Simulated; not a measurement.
# Timings for TlInS2: PBE and r²SCAN

The system is a crystal of composition TlInS2. A relaxation of cell and atoms at the r²SCAN level (4 atoms, 9×9×9 k mesh) needed 81 s, on 1 thread of an Arm Neoverse V1. Every run below took under five minutes.

Starting cell: 4 atoms, space group R-3m, edges of 7.792 Å, angles of 28.8°, 24.28 Å³ per atom. Relaxations of cell and atoms, computed with an electronic-structure code. Settings: a 9×9×9 k mesh; no spin polarisation.
- PBE (plane waves to 420 eV with PAW): 40 s on 1 thread of an Intel Xeon Platinum 8488C (Sapphire Rapids); relaxed volume 24.89 Å³/atom, gap 0.79 eV
- r²SCAN (plane waves to 500 eV with PAW): 81 s on 1 thread of an Arm Neoverse V1; relaxed volume 24.24 Å³/atom, gap 1.13 eV

No ratio is drawn from the two times, since the runs differ in hardware and settings.

The r²SCAN run was launched with `dft run input.yaml --threads 1 --pin off --max-ram 2560MiB --backend cpu --events-out ev --progress --plain --runs-dir out`.

Each time is the wall time of a single run on a shared host, where other jobs can slow it. The program was a development build of December 2026, and later builds may differ in speed. Gaps are read on the k mesh, which can miss the band edges. Results belong to these settings; their convergence is not shown here.
